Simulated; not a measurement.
# How long does r²SCAN take for In2BAs3?

The system is a crystal of composition In2BAs3. A run at the r²SCAN level (6 atoms, 10×10×10 k mesh) finished in 89 s, on 4 threads of an Intel Xeon at 2.5 GHz (Skylake/Cascade Lake). Every run below took under five minutes.

Cell: 6 atoms, space group I-4m2, edges of 9.330 Å, angles of 155.6°, 155.6° and 34.7°, 23.02 Å³ per atom. Single points with forces, stress and bands on a path, computed with an electronic-structure code. Settings: a 10×10×10 k mesh; no spin polarisation. Each one ran with 4 threads of an Intel Xeon at 2.5 GHz (Skylake/Cascade Lake).
- PBE (plane waves to 420 eV with PAW): 51 s; no gap, pressure 2.0 GPa, largest force 0.221 eV/Å
- r²SCAN (plane waves to 500 eV with PAW): 89 s; no gap, pressure 0.0 GPa, largest force 0.003 eV/Å

No cost ratio is given, since the runs differ in settings.

Starting cell: 6 atoms, space group I-4m2, edges of 9.432 Å, angles of 155.7°, 155.7° and 34.6°, 23.67 Å³ per atom. Relaxation of cell and atoms, computed with an electronic-structure code. Settings: plane waves to 500 eV with PAW; an 8×8×8 k mesh; no spin polarisation. r²SCAN took 3.7 min on 4 threads of an Intel Xeon at 2.5 GHz (Skylake/Cascade Lake). Result: relaxed volume 23.02 Å³/atom, no gap.

The r²SCAN (single point) run was launched with `dft run input.yaml --threads 4 --pin off --max-ram 6451MiB --backend cpu --events-out ev --progress --plain --runs-dir out`.

Times are wall-clock times, each measured once on a shared host, where other jobs can slow it. The program was a development build of December 2026, and later builds may differ in speed. The results hold for the settings shown, and need not be converged.
